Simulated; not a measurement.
# CH3Cl2OSc at 3 levels of theory: results, times and hardware

CH3Cl2OSc has 8 atoms, and is taken here as neutral and with spin multiplicity 3, which need not be its ground state. A run at the CCSD(T)/def2-SVP level (110 basis functions) took 80 s, on 2 threads of an Arm Neoverse V1. Every run below took under five minutes.

Neighbour distances include: Sc–Cl 2.30 to 2.49 Å, Sc–O 2.06 Å, Sc–C 2.93 Å, C–O 1.31 Å. Single points, run with an electronic-structure code. Settings: unrestricted. Each run used 2 threads of an Arm Neoverse V1.

| Method | Basis | Energy (hartree) | Correlation energy (hartree) | Wall time | Notes |
| --- | --- | --- | --- | --- | --- |
| MP2 | def2-TZVPP (252 functions) | −1794.46203 | −1.04227 | 1.8 min | 17 frozen orbitals |
| CCSD(T) | def2-SVP (110 functions) | −1793.72663 | −0.85383 | 80 s | 17 frozen orbitals |

No ratio is drawn from the two times, since the runs differ in settings.

Another geometry was used too. Neighbour distances include: Sc–Cl 2.26 to 2.35 Å, Sc–O 1.94 Å, Sc–C 2.89 Å, C–O 1.35 Å. Single point, computed with an electronic-structure code. Settings: def2-SVP (110 functions); unrestricted; no search from other starts. r²SCAN-D4 took 6.3 s on 2 threads of an Arm Neoverse V1. Result: energy −1795.71134 hartree.

The CCSD(T)/def2-SVP run was launched with `dft run input.yaml --threads 2 --pin off --max-ram 5220MiB --events-out events.jsonl --progress --plain --runs-dir runs`.

Each time is the wall time of a single run on a host shared with other jobs, which makes it rough. The times of the program are those of a development build of December 2026. Unless noted, its times include a search for a lower state from other starts. Results belong to these settings; their convergence is not shown here.
